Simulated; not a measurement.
# What LDA and HSE06 cost for B17HO27

The system is a supercell of composition B17HO27 with a charge of −2 per cell. A run at the HSE06 level (45 atoms, 1×1×1 shifted k mesh) took 21 s, on 8 threads of an Arm Neoverse V2, building on an earlier run. Every run below took under a minute.

Cell: 45 atoms, edges of 7.531, 7.531 and 8.366 Å, angles of 90°, 90° and 120°, 9.13 Å³ per atom. Single points with forces, computed with an electronic-structure code. Settings: a 1×1×1 shifted k mesh; no spin polarisation. Hardware for each run: 8 threads of an Arm Neoverse V2.

| Method | Basis | Gap (eV) | Largest force (eV/Å) | Wall time | Notes |
| --- | --- | --- | --- | --- | --- |
| LDA | PAW (an earlier set), 420 eV | 5.58 | 0.385 | 3.0 s |  |
| r²SCAN | PAW (an earlier set), 500 eV | 6.63 | 0.645 | 5.3 s |  |
| HSE06 | PAW (an earlier set), 420 eV | 7.77 | 0.794 | 21 s | started from an earlier run; also populations and analysis of states |

No ratio to LDA is drawn for r²SCAN or HSE06, since the runs differ in settings. The gap is 2.19 eV wider with HSE06 than with LDA.

The HSE06 run was launched with `dft run input.yaml --threads 8 --pin off --max-ram 19783MiB --backend cpu --events-out ev --progress --plain --runs-dir out`.

Each time is the wall time of a single run on a shared host, where other jobs can slow it. The program was a development build of December 2026, and later builds may differ in speed. Gaps lie between the cell's highest filled and lowest empty level on the k mesh. The 1×1×1 mesh is coarse, and a denser one would cost more. The results hold for the settings shown, and need not be converged.
